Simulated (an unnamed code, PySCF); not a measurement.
The cost of calculations on C4H12BP

C4H12BP (SMILES [BH3-][PH+]1CC(C)C1) has 18 atoms, and is taken here as neutral and with spin multiplicity 1. An NMR calculation at the PBE0/pcSseg-1 level (169 basis functions) finished in PySCF.

Neighbour distances include: C–P 1.85 to 1.86 Å, B–P 1.92 Å, C–C 1.52 to 1.54 Å, P–H 1.40 Å. Single points, run with the unnamed code. Each one ran with 2 threads of an Intel Xeon at 2.7 GHz.

Method     Basis                     Energy (hartree)  HOMO–LUMO gap (eV)  Wall time  Notes
r²SCAN-D4  def2-SVP (148 functions)  −525.43471        6.78                2.7 s      no search from other starts
HF         STO-3G (46 functions)     −517.90592        –                   0.45 s

No ratio is drawn from the two times, since the runs differ in settings.

Another geometry was used too. Neighbour distances include: C–P 1.85 Å, B–P 1.91 Å, C–C 1.52 to 1.54 Å, P–H 1.40 Å. NMR calculation with field gradients, computed with PySCF 2.14.0 (with in-house routines). Settings: pcSseg-1 (169 functions); density fitting; PBE0. Result: mean C shielding 158.3 ppm, mean H shielding 29.71 ppm, HOMO–LUMO gap 8.33 eV.

The r²SCAN-D4/def2-SVP run was launched with:
    dft run input.yaml --threads 2 --pin off --max-ram 5220MiB --events-out events.jsonl --progress --plain --runs-dir runs

Times are wall-clock times, each measured once on a host shared with other jobs, which makes it rough. The unnamed code was a development build of December 2026, and later builds may differ in speed. Unless noted, its times include a search for a lower state from other starts. Results belong to these settings; their convergence is not shown here.
